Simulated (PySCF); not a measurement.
# Timings for CH2ClFZn: ωB97X and LC-ωPBE

CH2ClFZn has 6 atoms, and is taken here with a charge of +2 and with spin multiplicity 1. A run at the LC-ωPBE/def2-TZVP level (159 basis functions) finished in 7.9 s in PySCF, on 1 thread of an Intel Xeon at 2.6 GHz.

Neighbour distances: Zn–Cl 2.07 Å, C–F 1.22 Å, C–H 1.11 Å. No bond of normal length joins CH2F and ZnCl, which come within 15.18 Å. Single points, run with PySCF 2.14.0 (with in-house routines). Settings: def2-TZVP (159 functions); density fitting. Each one ran with 1 thread of an Intel Xeon at 2.6 GHz.
- LC-ωPBE: 7.9 s; energy −2377.62221 hartree, HOMO–LUMO gap 8.70 eV
- ωB97X-D3(BJ): 4.6 s; energy −2378.05850 hartree, HOMO–LUMO gap 8.25 eV

Times are wall-clock times, each measured once on a host shared with other jobs, which makes it rough. Results belong to these settings; their convergence is not shown here.
